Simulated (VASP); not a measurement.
# How long does r²SCAN take for Li?

The system is a crystal of composition Li. A run at the r²SCAN level (12 atoms, 4×4×4 k mesh) needed 56 min in VASP, with 1 MPI rank on an Intel Xeon.

Cell: 12 atoms, space group Cmce, edges of 8.516, 8.516 and 5.407 Å, angles of 90°, 90° and 38.2°, 20.21 Å³ per atom. Single points with forces and stress, computed with VASP 6.6.1. Settings: a 4×4×4 k mesh; no spin polarisation.
- PBE (plane waves to 520 eV with PAW (Li_sv)): 8.7 min with 1 MPI rank on a virtual AMD Turin; no gap, largest force 0.028 eV/Å
- PBEsol (plane waves to 750 eV with PAW (Li_sv)): 5.3 min with 1 MPI rank on an AMD EPYC (Zen 5); no gap, pressure −0.1 GPa, largest force 0.028 eV/Å
- r²SCAN (plane waves to 830 eV with PAW (Li_sv)): 56 min with 1 MPI rank on an Intel Xeon; no gap, pressure 0.2 GPa, largest force 0.037 eV/Å

No ratio to PBE is drawn for r²SCAN, since the runs differ in hardware and settings. The time of r²SCAN includes a first step with PBE, which took 4.9 min. A busy host probably lengthened the run of PBE.

Each step of the r²SCAN run was launched with `mpirun -np 1 vasp_std > vasp.out`.

Each time is the wall time of a single run on a host shared with other jobs, which makes it rough. The results hold for the settings shown, and need not be converged.
